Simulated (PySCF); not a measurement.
AlHBr2: results and run times by method

AlHBr2 has 4 atoms, and is taken here as neutral and with spin multiplicity 1. A run at the CCSD(T)/def2-TZVPP level (152 basis functions) took 49 s in PySCF, on 2 threads of an Intel Xeon Platinum 8488C (Sapphire Rapids).

Neighbour distances: Al–Br 2.24 Å, Al–H 1.57 Å. Single points, computed with PySCF 2.14.0. Settings: def2-TZVPP (152 functions); density fitting. Hardware for each run: 2 threads of an Intel Xeon Platinum 8488C (Sapphire Rapids).

Method     Energy (hartree)  Correlation energy (hartree)  HOMO–LUMO gap (eV)  Dipole (D)  Wall time  Notes
PBE-D4     −5390.56836       –                             4.99                0.78        6.6 s
SVWN5      −5383.33368       –                             4.89                0.87        5.4 s
r²SCAN-D4  −5391.42548       –                             5.63                0.84        8.4 s
B3LYP-D4   −5391.56534       –                             6.54                0.88        5.4 s
PBE0-D4    −5390.77306       –                             7.00                0.89        4.8 s
ωB97M-V    −5391.17729       –                             10.87               0.93        22 s
B2PLYP     −5390.52846       –                             –                   –           6.0 s      33 frozen orbitals
MP2        −5387.87546       −0.39079                      –                   –           1.9 s      33 frozen orbitals
CCSD(T)    −5387.92961       −0.44493                      –                   –           49 s       33 frozen orbitals

At the same numerical settings on the same kind of machine, ωB97M-V took about 3.4 times as long as PBE-D4, B2PLYP about as long and CCSD(T) about 7.4 times. No ratio to PBE-D4 is drawn for MP2, because of a very short run. MP2 gives 88 % of the correlation energy of CCSD(T).

The CCSD(T) run was launched with:
    python input.py

Each time is the wall time of a single run on a shared host, where other jobs can slow it. The results hold for the settings shown, and need not be converged.
